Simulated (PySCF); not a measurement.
# C4H7Ga: results and run times by method

C4H7Ga (SMILES CC1C=[C]1[GaH2]) has 12 atoms, and is taken here as neutral and with spin multiplicity 1. An NMR calculation at the B3LYP/pcSseg-1 level (144 basis functions) took 12 s in PySCF, on 1 thread of an Arm Neoverse V1. Every run below took under a minute.

Neighbour distances: Ga–C 1.93 Å, C–C 1.31 to 1.53 Å, Ga–H 1.57 Å, C–H 1.09 to 1.10 Å. NMR calculations, computed with PySCF 2.14.0 (with in-house routines). Settings: pcSseg-1 (144 functions); density fitting. Each one ran with 1 thread of an Arm Neoverse V1.
- KT2: 18 s; mean C shielding 101.4 ppm, mean H shielding 27.42 ppm, HOMO–LUMO gap 3.38 eV
- PBE: 19 s; mean C shielding 94.1 ppm, mean H shielding 27.41 ppm, HOMO–LUMO gap 3.42 eV
- B3LYP: 12 s; mean C shielding 92.7 ppm, mean H shielding 27.67 ppm, HOMO–LUMO gap 4.84 eV
- PBE0: 14 s; mean C shielding 99.0 ppm, mean H shielding 27.57 ppm, HOMO–LUMO gap 5.31 eV
- ωB97X-D: 18 s; mean C shielding 99.4 ppm, mean H shielding 27.69 ppm, HOMO–LUMO gap 8.78 eV

At the same numerical settings on the same kind of machine, B3LYP took about 0.62 times as long as PBE. A ratio under one can come from fewer iterations or a quieter host. No ratio to PBE is drawn for PBE0 or ωB97X-D, because of possibly different loads on the hosts.

Times are wall-clock times, each measured once on a shared host, where other jobs can slow it. The results hold for the settings shown, and need not be converged.
